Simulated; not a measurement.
# ScIn3N2 at 2 levels of theory: results, times and hardware

The system is a crystal of composition ScIn3N2. A run at the r²SCAN level (6 atoms, 10×10×4 k mesh) took 27 s, on 1 thread of an Intel Xeon 6975P-C (Granite Rapids). Every run below took under five minutes.

Cell: 6 atoms, space group P4mm, edges of 3.126, 3.126 and 11.519 Å, angles of 90°, 18.76 Å³ per atom. Single points with forces and stress, computed with an electronic-structure code. Settings: a 10×10×4 k mesh; no spin polarisation. Each one ran with 1 thread of an Intel Xeon 6975P-C (Granite Rapids).

| Method | Basis | Gap (eV) | Pressure (GPa) | Largest force (eV/Å) | Wall time | Notes |
| --- | --- | --- | --- | --- | --- | --- |
| PBE | PAW, 420 eV | none | 0.0 | 0.004 | 80 s | also bands on a path, DOS, Bader charges and populations |
| r²SCAN | PAW, 500 eV | none | −2.5 | 0.207 | 27 s |  |

No cost ratio is given, since the runs differ in settings.

The r²SCAN run was launched with `dft run input.yaml --threads 1 --pin off --max-ram 2560MiB --backend cpu --events-out ev --progress --plain --runs-dir out`.

Each time is the wall time of a single run on a shared host, where other jobs can slow it. The times of the program are those of a development build of December 2026. Results belong to these settings; their convergence is not shown here.
